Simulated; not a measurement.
# How long does CCSDT(Q) take for GaCl?

GaCl has 2 atoms, and is taken here with a charge of +1 and with spin multiplicity 4, which need not be its ground state. A run at the CCSDT(Q)/cc-pVTZ level (77 basis functions) took 3.2 min, on 1 thread of an AMD EPYC. Every run below took under five minutes.

Neighbour distances: Ga–Cl 2.09 Å. Single points, computed with an electronic-structure code.

| Method | Basis | Energy (hartree) | Correlation energy (hartree) | Wall time | Hardware | Notes |
| --- | --- | --- | --- | --- | --- | --- |
| PBE | cc-pVTZ (77 functions) | −2384.11929 | – | 9.0 s | 1 thread, AMD EPYC | unrestricted |
| B97M-V | cc-pVTZ (77 functions) | −2384.10140 | – | 47 s | 1 thread, AMD EPYC | unrestricted |
| r²SCAN | cc-pVTZ (77 functions) | −2384.56261 | – | 34 s | 1 thread, AMD EPYC | unrestricted; also forces |
| HF | cc-pVTZ (77 functions) | −2382.38971 | – | 9.0 s | 1 thread, AMD EPYC | unrestricted |
| B3LYP | cc-pVTZ (77 functions) | −2384.66283 | – | 14 s | 1 thread, AMD EPYC | unrestricted |
| PBE0 | cc-pVTZ (77 functions) | −2384.20275 | – | 14 s | 1 thread, AMD EPYC | unrestricted; also forces |
| ωB97M-V | cc-pVTZ (77 functions) | −2384.47612 | – | 28 s | 1 thread, AMD EPYC | unrestricted; also forces |
| B2PLYP | cc-pVTZ (77 functions) | −2384.06512 | – | 11 s | 1 thread, AMD EPYC | 19 frozen orbitals; unrestricted |
| MP2 | cc-pVDZ (45 functions) | −2382.44764 | −0.15661 | 0.48 s | 1 thread, Arm Neoverse V1 | no frozen orbitals; restricted open-shell; no search from other starts |
| RPA@PBE | cc-pVTZ (77 functions) | −2382.70000 | −0.34291 | 15 s | 1 thread, AMD EPYC | 19 frozen orbitals; unrestricted |
| CCSD(T) | cc-pVTZ (77 functions) | −2382.59313 | −0.20342 | 53 s | 1 thread, AMD EPYC | 19 frozen orbitals; unrestricted; also forces |
| CCSDT(Q) | cc-pVTZ (77 functions) | −2382.59660 | −0.20689 | 3.2 min | 1 thread, AMD EPYC | 19 frozen orbitals; unrestricted |

No ratio to PBE/cc-pVTZ is drawn for the higher levels, because of different hardware or settings or searches for a lower state. CCSDT(Q)/cc-pVTZ lies 3.47 millihartree below CCSD(T)/cc-pVTZ.

The CCSDT(Q)/cc-pVTZ run was launched with `dft run in.yaml --threads 1 --pin off --events-out ev --progress --plain --max-ram 2393MiB`.

Times are wall-clock times, each measured once on a host shared with other jobs, which makes it rough. The program was a development build of December 2026, and later builds may differ in speed. Unless noted, its times include a search for a lower state from other starts. The results hold for the settings shown, and need not be converged.
